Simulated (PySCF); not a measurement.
C5H9BO2: results and run times by method

C5H9BO2 (SMILES C=CC1CCOBO1) has 17 atoms, and is taken here as neutral and with spin multiplicity 1. An NMR calculation at the PBE0/pcSseg-1 level (181 basis functions) needed 31 s in PySCF, on 1 thread of an Arm Neoverse V1. Every run below took under a minute.

Neighbour distances include: C–O 1.41 to 1.42 Å, B–O 1.35 Å, C–C 1.32 to 1.54 Å, C–H 1.08 to 1.10 Å. NMR calculations, computed with PySCF 2.14.0 (with in-house routines). Settings: pcSseg-1 (181 functions); density fitting. Each one ran with 1 thread of an Arm Neoverse V1.

Method  Mean C shielding (ppm)  Mean H shielding (ppm)  HOMO–LUMO gap (eV)  Wall time  Notes
KT2     98.5                    27.35                   5.44                41 s
PBE0    96.9                    27.45                   7.67                31 s       also field gradients

No ratio is drawn from the two times, since the runs differ in settings.

Each time is the wall time of a single run on a shared host, where other jobs can slow it. The results hold for the settings shown, and need not be converged.
